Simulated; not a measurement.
# Timings for NbN3H6O: HF and r²SCAN

NbN3H6O has 11 atoms, and is taken here as neutral and with spin multiplicity 1. A run at the r²SCAN-D4/def2-SVP level (117 basis functions) took 4.5 s, on 2 threads of an Arm Neoverse V1. Every run below took under ten seconds.

Neighbour distances include: Nb–O 1.90 Å, Nb–N 2.09 Å, N–O 1.38 Å, N–N 1.39 Å. Single points, run with an electronic-structure code. Each one ran with 2 threads of an Arm Neoverse V1.
- r²SCAN-D4 (def2-SVP, 117 functions; no search from other starts; core potential): 4.5 s; energy −299.57791 hartree, HOMO–LUMO gap 0.72 eV
- HF (STO-3G, 53 functions): 0.80 s; energy −3954.42860 hartree

No ratio is drawn from the two times, since the runs differ in settings.

The r²SCAN-D4/def2-SVP run was launched with `dft run input.yaml --threads 2 --pin off --max-ram 5220MiB --events-out events.jsonl --progress --plain --runs-dir runs`.

Each time is the wall time of a single run on a shared host, where other jobs can slow it. The times of the program are those of a development build of December 2026. Unless noted, its times include a search for a lower state from other starts. Results belong to these settings; their convergence is not shown here.
